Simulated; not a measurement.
P3S at 3 levels of theory: results, times and hardware

P3S has 4 atoms, and is taken here with a charge of +1 and with spin multiplicity 3, which need not be its ground state. A run at the PBE0-D4/def2-TZVP level (148 basis functions) took 16 s, on 4 threads of an Intel Xeon 6975P-C (Granite Rapids).

Neighbour distances: P–S 2.11 Å, P–P 2.11 Å. Single points, computed with an electronic-structure code. Settings: def2-TZVP (148 functions); unrestricted; no search from other starts. Hardware for each run: 4 threads of an Intel Xeon 6975P-C (Granite Rapids).

Method     Energy (hartree)  Wall time  Notes
PBE-D4     −1421.35687       2.9 s      started from an earlier run
r²SCAN-D4  −1421.87114       17 s       started from an earlier run
PBE0-D4    −1421.45556       16 s

No ratio to PBE-D4 is drawn for r²SCAN-D4 or PBE0-D4, because of different settings or a start from an earlier run.

The PBE0-D4 run was launched with:
    dft run in.yaml --threads 4 --pin off --events-out ev --progress --plain --max-ram 3916MiB

Times are wall-clock times, each measured once on a shared host, where other jobs can slow it. The program was a development build of December 2026, and later builds may differ in speed. The results hold for the settings shown, and need not be converged.
